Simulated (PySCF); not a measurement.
# C3H3O5S at 2 levels of theory: results, times and hardware

C3H3O5S (SMILES O=C([O-])C=CS(=O)(=O)O) has 12 atoms, and is taken here with a charge of −1 and with spin multiplicity 1. An NMR calculation at the PBE0/pcSseg-1 level (175 basis functions) took 26 s in PySCF, on 1 thread of an Arm Neoverse V1.

Neighbour distances include: S–O 1.44 to 1.64 Å, C–S 1.77 Å, C–O 1.22 to 1.24 Å, C–C 1.32 to 1.58 Å. NMR calculations with field gradients, computed with PySCF 2.14.0 (with in-house routines). Settings: density fitting.

| Method | Basis | Mean C shielding (ppm) | Mean H shielding (ppm) | HOMO–LUMO gap (eV) | Wall time | Hardware | Notes |
| --- | --- | --- | --- | --- | --- | --- | --- |
| HSE06 | 6-31G (91 functions) | 62.0 | 26.94 | 5.08 | 19 s | 1 thread, Arm Neoverse V2 | continuum solvent, methanol |
| PBE0 | pcSseg-1 (175 functions) | 40.8 | 26.05 | 5.48 | 26 s | 1 thread, Arm Neoverse V1 |  |

No cost ratio is given, since the runs differ in hardware and settings.

Times are wall-clock times, each measured once on a shared host, where other jobs can slow it. Results belong to these settings; their convergence is not shown here.
